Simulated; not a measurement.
# What PBEsol and HSE06 cost for Cs8Pb7SnBr24

The system is a periodic cell of composition Cs8Pb7SnBr24. A run at the HSE06 level (40 atoms, 1×1×1 shifted k mesh) needed 75 s, on one NVIDIA H100 GPU and 2 threads of an AMD EPYC 7R13 (Zen 3). Every run below took under five minutes.

Cell: 40 atoms, space group P1, edges of 11.726, 11.726 and 11.375 Å, angles of 90°, 39.10 Å³ per atom. Single points with forces, populations and analysis of states, run with an electronic-structure code. Settings: plane waves to 420 eV with PAW; a 1×1×1 shifted k mesh; no spin polarisation; symmetry off.

| Method | Gap (eV) | Largest force (eV/Å) | Wall time | Hardware | Notes |
| --- | --- | --- | --- | --- | --- |
| PBEsol | 2.53 | 1.936 | 80 s | 2 threads, AMD EPYC 7R13 (Zen 3) | also stress |
| HSE06 | 3.26 | 2.003 | 75 s | 1 × NVIDIA H100 + 2 threads, AMD EPYC 7R13 (Zen 3) |  |

No cost ratio is given, since the runs differ in hardware and settings. The gap is 0.73 eV wider with HSE06 than with PBEsol. The forces show that the atoms are well away from equilibrium.

The HSE06 run was launched with `dft run in.yaml --threads 2 --pin off --max-ram 20900MiB --runs-dir r --events-out ev --progress --plain --backend cuda --devices 0, --max-vram 18GiB`.

Times are wall-clock times, each measured once on a shared host, where other jobs can slow it. Other jobs may have used the GPU too. The times of the program are those of a development build of December 2026. Gaps are read on the k mesh, which can miss the band edges. Results belong to these settings; their convergence is not shown here.
